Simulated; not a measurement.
Si2HF2: results and run times by method

Si2HF2 (SMILES F[Si][SiH]F) has 5 atoms, and is taken here as neutral and with spin multiplicity 2. A run at the CCSD(T)/def2-SVP level (69 basis functions) took 9.3 s, on 1 thread of an Intel Xeon Platinum 8259CL (Cascade Lake). Every run below took under a minute.

Neighbour distances: Si–Si 2.35 Å, Si–F 1.63 to 1.66 Å, Si–H 1.50 Å. Single points, computed with an electronic-structure code. Settings: unrestricted. Each run used 1 thread of an Intel Xeon Platinum 8259CL (Cascade Lake).

Method   Basis                       Energy (hartree)  Correlation energy (hartree)  Wall time  Notes
MP2      def2-TZVPP (160 functions)  −778.16410        −0.69456                      11 s       12 frozen orbitals
CCSD(T)  def2-SVP (69 functions)     −777.56357        −0.56940                      9.3 s      12 frozen orbitals

No cost ratio is given, since the runs differ in settings.

Another geometry was used too. Neighbour distances: Si–Si 2.24 Å, Si–F 1.64 to 1.67 Å, Si–H 1.47 Å. Single point, run with an electronic-structure code. Settings: def2-SVP (69 functions); unrestricted; no search from other starts. r²SCAN-D4 took 3.6 s on 1 thread of an Intel Xeon Platinum 8259CL (Cascade Lake). Result: energy −778.79139 hartree.

The CCSD(T)/def2-SVP run was launched with:
    dft run input.yaml --threads 1 --pin off --max-ram 2610MiB --events-out events.jsonl --progress --plain --runs-dir runs

Times are wall-clock times, each measured once on a host shared with other jobs, which makes it rough. The times of the program are those of a development build of December 2026. Unless noted, its times include a search for a lower state from other starts. Results belong to these settings; their convergence is not shown here.
